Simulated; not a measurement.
# How long does PBE0 take for Ga8As9H24?

Ga8As9H24 has 41 atoms, and is taken here with a charge of +1 and with spin multiplicity 3, which need not be its ground state. A run at the PBE0-D4/def2-TZVP level (960 basis functions) needed 23 s, on one NVIDIA H100 GPU and 11 threads of an AMD EPYC 7R13 (Zen 3). Every run below took under a minute.

Neighbour distances: Ga–As 2.43 to 2.57 Å, As–H 1.52 to 1.53 Å, Ga–H 1.57 to 1.59 Å. Single points, run with an electronic-structure code. Settings: def2-TZVP (960 functions); unrestricted; no search from other starts; density fitting. Each one ran with one NVIDIA H100 GPU and 11 threads of an AMD EPYC 7R13 (Zen 3).

| Method | Energy (hartree) | Wall time | Notes |
| --- | --- | --- | --- |
| PBE-D4 | −35530.89657 | 14 s | started from an earlier run |
| PBE0-D4 | −35531.80595 | 23 s |  |

No cost ratio is given, since the runs differ in settings.

The PBE0-D4 run was launched with `dft run in.yaml --threads 11 --pin off --events-out ev --progress --plain --max-ram 166912MiB --backend cuda --devices 0, --max-vram 75GiB`.

Times are wall-clock times, each measured once on a shared host, where other jobs can slow it. The program was a development build of December 2026, and later builds may differ in speed. Results belong to these settings; their convergence is not shown here.
